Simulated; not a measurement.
# How long does HSE06 take for Cu3SbS4?

The system is a crystal of composition Cu3SbS4. A run at the HSE06 level (8 atoms, 4×4×4 k mesh) needed 2.8 min, on one NVIDIA H100 GPU and 2 threads of an AMD EPYC 7R13 (Zen 3).

Cell: 8 atoms, space group I-42m, edges of 6.579 Å, angles of 131.8°, 131.8° and 70.5°, 19.37 Å³ per atom. Single points with forces, stress and bands on a path, run with an electronic-structure code. Settings: no spin polarisation.
- PBE (plane waves to 420 eV with PAW; 6×6×6 mesh): 33 s on 2 threads of an AMD EPYC 7R13 (Zen 3); no gap, pressure 2.4 GPa, largest force 0.231 eV/Å
- r²SCAN (plane waves to 500 eV with PAW; 6×6×6 mesh): 35 s on 2 threads of an AMD EPYC 7R13 (Zen 3); no gap, pressure 0.0 GPa, largest force 0.002 eV/Å
- HSE06 (plane waves to 420 eV with PAW; 4×4×4 mesh): 2.8 min on one NVIDIA H100 GPU and 2 threads of an AMD EPYC 7R13 (Zen 3); gap 0.45 eV, pressure 0.3 GPa, largest force 0.688 eV/Å
- PBE0 (plane waves to 420 eV with PAW; 4×4×4 mesh; also fields on a grid): 2.7 min on 4 threads of an Arm Neoverse V2; gap 1.08 eV, pressure 0.1 GPa, largest force 0.738 eV/Å

No ratio to PBE is drawn for r²SCAN, HSE06 or PBE0, since the runs differ in hardware or settings.

Starting cell: 8 atoms, space group I-42m, edges of 6.641 Å, angles of 131.7°, 131.7° and 70.6°, 19.97 Å³ per atom. Relaxations of cell and atoms, run with an electronic-structure code. Further output: fields on a grid. Settings: a 6×6×6 k mesh; no spin polarisation. Each one ran with 4 threads of an Arm Neoverse V2.
- PBEsol (plane waves to 420 eV with PAW): 37 s; relaxed volume 18.93 Å³/atom, no gap
- r²SCAN (plane waves to 500 eV with PAW): 60 s; relaxed volume 19.37 Å³/atom, no gap

No cost ratio is given, since the runs differ in settings.

The r²SCAN (relaxation) run was launched with `dft run input.yaml --threads 4 --pin off --max-ram 7372MiB --backend cpu --events-out ev --progress --plain --runs-dir out`.

Times are wall-clock times, each measured once on a host shared with other jobs, which makes it rough. Other jobs may have used the GPU too. The program was a development build of December 2026, and later builds may differ in speed. Gaps are read on the k mesh, which can miss the band edges. The results hold for the settings shown, and need not be converged.
